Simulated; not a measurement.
# What PBE and CCSD(T) cost for CH7AlGeO

CH7AlGeO (SMILES C[O][GeH2][AlH2]) has 11 atoms, and is taken here as neutral and with spin multiplicity 1. A run at the CCSD(T)/def2-TZVPP level (250 basis functions) finished in 49 s, on 4 threads of an Intel Xeon 6975P-C (Granite Rapids). Every run below took under a minute.

Neighbour distances include: Al–Ge 2.50 Å, Ge–O 1.80 Å, C–O 1.40 Å, Ge–H 1.54 to 1.55 Å. Single points, run with an electronic-structure code. Each one ran with 4 threads of an Intel Xeon 6975P-C (Granite Rapids).

| Method | Basis | Energy (hartree) | Correlation energy (hartree) | HOMO–LUMO gap (eV) | Dipole (D) | Wall time | Notes |
| --- | --- | --- | --- | --- | --- | --- | --- |
| PBE-D4 | def2-TZVPP (250 functions) | −2436.41883 | – | 2.84 | 1.19 | 2.1 s | also forces |
| r²SCAN-D4 | def2-TZVPP (250 functions) | −2436.91115 | – | 3.36 | 1.29 | 2.8 s | also forces |
| B3LYP-D4 | def2-TZVPP (250 functions) | −2437.10305 | – | 4.48 | 1.38 | 2.9 s | also forces |
| PBE0-D4 | def2-TZVPP (250 functions) | −2436.50590 | – | 4.88 | – | 2.0 s |  |
| ωB97X-V | def2-TZVPP (250 functions) | −2436.74570 | – | 9.04 | – | 4.4 s |  |
| B2PLYP | def2-TZVPP (250 functions) | −2436.43428 | – | – | – | 3.5 s | 16 frozen orbitals |
| MP2 | def2-QZVPP (483 functions) | −2435.24515 | −1.05457 | – | – | 16 s | 16 frozen orbitals |
| CCSD(T) | def2-TZVPP (250 functions) | −2434.95902 | −0.82338 | – | – | 49 s | 16 frozen orbitals |

At the same numerical settings on the same kind of machine, r²SCAN-D4/def2-TZVPP took about 1.3 times as long as PBE-D4/def2-TZVPP, and B3LYP-D4/def2-TZVPP about 1.4 times. No ratio to PBE-D4/def2-TZVPP is drawn for the other higher levels, since the runs differ in settings.

The CCSD(T)/def2-TZVPP run was launched with `dft run in.yaml --threads 4 --pin off --events-out ev --progress --plain --max-ram 10444MiB`.

Times are wall-clock times, each measured once on a shared host, where other jobs can slow it. The program was a development build of December 2026, and later builds may differ in speed. Unless noted, its times include a search for a lower state from other starts. The results hold for the settings shown, and need not be converged.
